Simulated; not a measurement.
# Timings for NbB7: PBE, CCSD(T) and more

NbB7 has 8 atoms, and is taken here with a charge of +1 and with spin multiplicity 2. A run at the CCSD(T)/def2-SVP level (129 basis functions) took 6.0 s, on one NVIDIA H100 GPU and 2 threads of an AMD EPYC 7R13 (Zen 3), building on an earlier run. Every run below took under a minute.

Neighbour distances: Nb–B 2.14 to 2.48 Å, B–B 1.57 to 1.84 Å. Single points, run with an electronic-structure code. Settings: unrestricted; no search from other starts; core potential.

| Method | Basis | Energy (hartree) | Correlation energy (hartree) | Wall time | Hardware | Notes |
| --- | --- | --- | --- | --- | --- | --- |
| PBE-D4 | def2-TZVP (257 functions) | −230.24303 | – | 9.5 s | 2 threads, AMD EPYC 7R13 (Zen 3) | started from an earlier run |
| r²SCAN-D4 | def2-TZVP (257 functions) | −230.39200 | – | 47 s | 2 threads, AMD EPYC 7R13 (Zen 3) | started from an earlier run |
| PBE0-D4 | def2-TZVP (257 functions) | −230.21650 | – | 36 s | 2 threads, AMD EPYC 7R13 (Zen 3) |  |
| CCSD(T) | def2-SVP (129 functions) | −229.37716 | −0.96212 | 6.0 s | 1 × NVIDIA H100 + 2 threads, AMD EPYC 7R13 (Zen 3) | 7 frozen orbitals; started from an earlier run |

No ratio to PBE-D4/def2-TZVP is drawn for r²SCAN-D4/def2-TZVP, PBE0-D4/def2-TZVP or CCSD(T)/def2-SVP, because of different hardware or settings or a start from an earlier run. ⟨S²⟩ of the unrestricted determinant reaches 1.68, against 0.75 for a pure spin state. The T1 diagnostic reaches 0.073, so coupled cluster is less dependable here than usual.

The CCSD(T)/def2-SVP run was launched with `dft run in.yaml --threads 2 --pin off --events-out ev --progress --plain --max-ram 31744MiB --backend cuda --devices 0, --max-vram 18GiB`.

Times are wall-clock times, each measured once on a host shared with other jobs, which makes it rough. Other jobs may have used the GPU too. The program was a development build of December 2026, and later builds may differ in speed. The results hold for the settings shown, and need not be converged.
